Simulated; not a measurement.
# What PBE and B3LYP cost for C28H12N4Ni

C28H12N4Ni has 45 atoms, and is taken here with a charge of +1 and with spin multiplicity 2. A run at the B3LYP-D4/def2-SVP level (539 basis functions) needed 10 s, on one NVIDIA H100 GPU and 2 threads of an AMD EPYC 7R13 (Zen 3), building on an earlier run. Every run below took under a minute.

Neighbour distances: Ni–N 1.97 Å, C–N 1.38 Å, C–C 1.23 to 1.44 Å, C–H 1.08 to 1.09 Å. Single points, computed with an electronic-structure code. Settings: def2-SVP (539 functions); unrestricted; no search from other starts; density fitting; started from an earlier run. Each one ran with one NVIDIA H100 GPU and 2 threads of an AMD EPYC 7R13 (Zen 3).
- PBE-D4: 20 s; energy −2798.32114 hartree
- r²SCAN-D4: 15 s; energy −2799.31246 hartree
- B3LYP-D4: 10 s; energy −2800.16983 hartree
- CAM-B3LYP-D4: 13 s; energy −2799.44222 hartree
- ωB97X-V: 33 s; energy −2799.47309 hartree

No ratio to PBE-D4 is drawn for the higher levels, because of a start from an earlier run. ⟨S²⟩ of the unrestricted determinant reaches 1.28, against 0.75 for a pure spin state.

The B3LYP-D4 run was launched with `dft run in.yaml --threads 2 --pin off --events-out ev --progress --plain --max-ram 22528MiB --backend cuda --devices 0, --max-vram 18GiB`.

Each time is the wall time of a single run on a shared host, where other jobs can slow it. Other jobs may have used the GPU too. The times of the program are those of a development build of December 2026. Results belong to these settings; their convergence is not shown here.
